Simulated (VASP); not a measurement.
How long does r²SCAN take for GeSb2Te4?

The system is a slab of composition GeSb2Te4. A run at the r²SCAN level (7 atoms, 12×12×1 k mesh) finished in 36 min in VASP, with 1 MPI rank on an AMD EPYC (Zen 5).

Cell: 7 atoms, edges of 4.212, 4.212 and 48.050 Å, angles of 90°, 90° and 120°. Single points with forces and stress, run with VASP 6.6.1. Settings: a 12×12×1 k mesh; no spin polarisation.

Method      Basis                       Gap (eV)  Largest force (eV/Å)  Wall time  Hardware                      Notes
PBE-D3(BJ)  PAW (Ge_d, Sb, Te), 410 eV  0.45      0.027                 11 min     1 MPI rank, Intel Xeon
RPBE        PAW (Ge_d, Sb, Te), 410 eV  0.48      0.280                 9.8 min    1 MPI rank, Intel Xeon        also fields on a grid
r²SCAN      PAW (Ge_d, Sb, Te), 450 eV  0.66      0.217                 36 min     1 MPI rank, AMD EPYC (Zen 5)  also fields on a grid

No ratio to PBE-D3(BJ) is drawn for r²SCAN, since the runs differ in hardware and settings. The time of r²SCAN includes a first step with PBE, which took 12 min.

Each step of the r²SCAN run was launched with:
    mpirun -np 1 vasp_std > vasp.out

Each time is the wall time of a single run on a host shared with other jobs, which makes it rough. Gaps lie between the cell's highest filled and lowest empty level on the k mesh. Results belong to these settings; their convergence is not shown here.
